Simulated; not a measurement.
How long does r²SCAN take for C2H7AlBe?

C2H7AlBe (SMILES C[CH2][BeH-][AlH+]) has 11 atoms, and is taken here as neutral and with spin multiplicity 1. A run at the r²SCAN-D4/def2-SVP level (90 basis functions) took 1.6 s, on 2 threads of an Arm Neoverse V1.

Neighbour distances include: Be–Al 2.25 Å, C–C 1.53 Å, Be–C 1.81 Å, Al–H 1.65 Å. Single points, computed with an electronic-structure code. Each run used 2 threads of an Arm Neoverse V1.

Method     Basis                    Energy (hartree)  Wall time  Notes
r²SCAN-D4  def2-SVP (90 functions)  −337.24626        1.6 s      no search from other starts
HF         STO-3G (31 functions)    −332.25486        0.12 s

No cost ratio is given, since the runs differ in settings.

The r²SCAN-D4/def2-SVP run was launched with:
    dft run input.yaml --threads 2 --pin off --max-ram 4350MiB --events-out events.jsonl --progress --plain --runs-dir runs

Each time is the wall time of a single run on a shared host, where other jobs can slow it. The times of the program are those of a development build of December 2026. Unless noted, its times include a search for a lower state from other starts. Results belong to these settings; their convergence is not shown here.
